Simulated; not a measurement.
# CH3OSSi: results and run times by method

CH3OSSi has 7 atoms, and is taken here with a charge of +1 and with spin multiplicity 1. A run at the r²SCAN-D4/def2-SVP level (79 basis functions) needed 1.2 s, on 1 thread of an Intel Xeon Platinum 8488C (Sapphire Rapids). Every run below took under ten seconds.

Neighbour distances: C–S 1.53 Å, Si–C 1.83 Å, Si–H 1.46 Å, O–H 0.96 Å. No bond of normal length joins CHSSi and H2O, which come within 2.39 Å. Single points, computed with an electronic-structure code. Each one ran with 1 thread of an Intel Xeon Platinum 8488C (Sapphire Rapids).

| Method | Basis | Energy (hartree) | Wall time | Notes |
| --- | --- | --- | --- | --- |
| r²SCAN-D4 | def2-SVP (79 functions) | −802.01527 | 1.2 s | no search from other starts |
| HF | STO-3G (31 functions) | −791.44704 | 0.16 s |  |

No cost ratio is given, since the runs differ in settings.

The r²SCAN-D4/def2-SVP run was launched with `dft run input.yaml --threads 1 --pin off --max-ram 2610MiB --events-out events.jsonl --progress --plain --runs-dir runs`.

Each time is the wall time of a single run on a shared host, where other jobs can slow it. The program was a development build of December 2026, and later builds may differ in speed. Unless noted, its times include a search for a lower state from other starts. The results hold for the settings shown, and need not be converged.
